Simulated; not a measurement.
CF3NOTi: results and run times by method

CF3NOTi has 7 atoms, and is taken here as neutral and with spin multiplicity 1. A run at the r²SCAN-D4/def2-SVP level (115 basis functions) needed 3.3 s, on 2 threads of an Arm Neoverse V2. Every run below took under ten seconds.

Neighbour distances include: Ti–F 1.69 to 2.19 Å, Ti–O 1.77 Å, Ti–C 2.03 Å, O–F 1.41 Å. Single points, run with an electronic-structure code. Each run used 2 threads of an Arm Neoverse V2.

Method     Basis                     Energy (hartree)  HOMO–LUMO gap (eV)  Wall time  Notes
r²SCAN-D4  def2-SVP (115 functions)  −1316.42603       3.94                3.3 s      no search from other starts
HF         STO-3G (48 functions)     −1299.17246       –                   0.32 s

No ratio is drawn from the two times, since the runs differ in settings.

The r²SCAN-D4/def2-SVP run was launched with:
    dft run input.yaml --threads 2 --pin off --max-ram 5220MiB --events-out events.jsonl --progress --plain --runs-dir runs

Times are wall-clock times, each measured once on a host shared with other jobs, which makes it rough. The program was a development build of December 2026, and later builds may differ in speed. Unless noted, its times include a search for a lower state from other starts. Results belong to these settings; their convergence is not shown here.
